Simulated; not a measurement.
# What PBE and r²SCAN cost for Nb3N2

The system is a crystal of composition Nb3N2. A run at the r²SCAN level (10 atoms, 12×12×2 k mesh) finished in 56 s, on 1 thread of an Intel Xeon at 2.5 GHz (Skylake/Cascade Lake). Every run below took under a minute.

Cell: 10 atoms, space group P6_3/mmc, edges of 2.997, 2.997 and 15.977 Å, angles of 90°, 90° and 120°, 12.42 Å³ per atom. Single points with forces and stress, computed with an electronic-structure code. Settings: a 12×12×2 k mesh; no spin polarisation. Hardware for each run: 1 thread of an Intel Xeon at 2.5 GHz (Skylake/Cascade Lake).
- PBE (plane waves to 420 eV with PAW): 31 s; no gap, pressure 0.1 GPa, largest force 0.057 eV/Å
- r²SCAN (plane waves to 500 eV with PAW): 56 s; no gap, pressure −1.9 GPa, largest force 0.096 eV/Å

No cost ratio is given, since the runs differ in settings.

The r²SCAN run was launched with `dft run input.yaml --threads 1 --pin off --max-ram 2560MiB --backend cpu --events-out ev --progress --plain --runs-dir out`.

Times are wall-clock times, each measured once on a shared host, where other jobs can slow it. The program was a development build of December 2026, and later builds may differ in speed. The results hold for the settings shown, and need not be converged.
